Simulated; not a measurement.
# What PBE and PBE0 cost for Li9H8

Li9H8 has 17 atoms, and is taken here as neutral and with spin multiplicity 2. A run at the PBE0-D4/def2-TZVP level (174 basis functions) took 6.0 s, on 4 threads of an Arm Neoverse V1, building on an earlier run. Every run below took under ten seconds.

Neighbour distances: Li–Li 2.50 to 3.19 Å, Li–H 1.72 to 1.98 Å. Single points, computed with an electronic-structure code. Settings: def2-TZVP (174 functions); unrestricted; no search from other starts; started from an earlier run. Hardware for each run: 4 threads of an Arm Neoverse V1.
- PBE-D4: 4.4 s; energy −72.36279 hartree
- r²SCAN-D4: 8.5 s; energy −72.53988 hartree
- PBE0-D4: 6.0 s; energy −72.41252 hartree

No ratio to PBE-D4 is drawn for r²SCAN-D4 or PBE0-D4, because of a start from an earlier run.

The PBE0-D4 run was launched with `dft run in.yaml --threads 4 --pin off --events-out ev --progress --plain --max-ram 3916MiB`.

Each time is the wall time of a single run on a host shared with other jobs, which makes it rough. The times of the program are those of a development build of December 2026. Results belong to these settings; their convergence is not shown here.
